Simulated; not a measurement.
# What PBE and r²SCAN cost for Mg2Cr3AlS8

The system is a crystal of composition Mg2Cr3AlS8. A run at the r²SCAN level (14 atoms, 5×5×5 k mesh) finished in 8.4 min, on 1 thread of an Arm Neoverse N1.

Cell: 14 atoms, space group R-3m, edges of 7.225 Å, angles of 60.1°, 19.09 Å³ per atom. Single points with forces, stress, populations and field gradients, computed with an electronic-structure code. Settings: a 5×5×5 k mesh; spin-polarised. Each one ran with 1 thread of an Arm Neoverse N1.
- PBE (plane waves to 420 eV with PAW): 3.3 min; gap 1.13 eV, pressure −0.4 GPa, largest force 0.057 eV/Å, net moment 9.00 μB
- r²SCAN (plane waves to 500 eV with PAW): 8.4 min; gap 1.92 eV, pressure −1.0 GPa, largest force 0.182 eV/Å, net moment 9.00 μB

No cost ratio is given, since the runs differ in settings.

The r²SCAN run was launched with `dft run input.yaml --threads 1 --pin off --max-ram 3072MiB --backend cpu --events-out ev --progress --plain --runs-dir out`.

Each time is the wall time of a single run on a host shared with other jobs, which makes it rough. The program was a development build of December 2026, and later builds may differ in speed. With spin, its times can include a search for a lower state. Gaps are read on the k mesh, which can miss the band edges. The results hold for the settings shown, and need not be converged.
